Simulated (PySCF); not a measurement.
# Timings for C2H7BO3Si2: KT2 and PBE0

C2H7BO3Si2 (SMILES C#C[SiH2]O[SiH2]B(O)O) has 15 atoms, and is taken here as neutral and with spin multiplicity 1. A run at the PBE0/def2-SVP level (155 basis functions) needed 9.4 s in PySCF, on 1 thread of an Arm Neoverse V1.

Neighbour distances include: Si–O 1.62 to 1.63 Å, Si–C 1.86 Å, B–Si 1.97 Å, B–O 1.35 to 1.36 Å. Single point, run with PySCF 2.14.0 (with in-house routines). Settings: def2-SVP (155 functions); density fitting; continuum solvent, chloroform. PBE0 took 9.4 s on 1 thread of an Arm Neoverse V1. Result: energy −908.99466 hartree, HOMO–LUMO gap 7.70 eV, dipole 4.22 D.

The geometry is the same as above. NMR calculation, run with PySCF 2.14.0 (with in-house routines). Settings: pcSseg-1 (185 functions); density fitting; continuum solvent, chloroform. KT2 took 18 s on 1 thread of an Arm Neoverse V1. Result: mean C shielding 98.7 ppm, mean H shielding 26.73 ppm, HOMO–LUMO gap 5.40 eV.

Each time is the wall time of a single run on a host shared with other jobs, which makes it rough. Results belong to these settings; their convergence is not shown here.
